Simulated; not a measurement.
SiBi2O5 at 3 levels of theory: results, times and hardware

The system is a crystal of composition SiBi2O5. A run at the r²SCAN level (16 atoms, 6×6×4 k mesh) took 5.5 min, on 4 threads of an Arm Neoverse V1. Every run below took under ten minutes.

Cell: 16 atoms, space group Cmc2_1, edges of 8.211, 8.211 and 5.422 Å, angles of 90°, 90° and 39.6°, 14.58 Å³ per atom. Single points with forces, stress, bands on a path, DOS and populations, run with an electronic-structure code. Settings: a 6×6×4 k mesh; no spin polarisation. Each one ran with 4 threads of an Arm Neoverse V1.

Method  Basis        Gap (eV)  Pressure (GPa)  Largest force (eV/Å)  Wall time  Notes
LDA     PAW, 420 eV  2.62      −8.2            0.465                 3.9 min    also fields on a grid
PBE     PAW, 420 eV  2.75      0.0             0.003                 3.8 min
r²SCAN  PAW, 500 eV  3.19      −4.8            0.370                 5.5 min

No ratio to PBE is drawn for r²SCAN, since the runs differ in settings.

The r²SCAN run was launched with:
    dft run input.yaml --threads 4 --pin off --max-ram 10240MiB --backend cpu --events-out ev --progress --plain --runs-dir out

Each time is the wall time of a single run on a host shared with other jobs, which makes it rough. The program was a development build of December 2026, and later builds may differ in speed. Gaps are read on the k mesh, which can miss the band edges. Results belong to these settings; their convergence is not shown here.
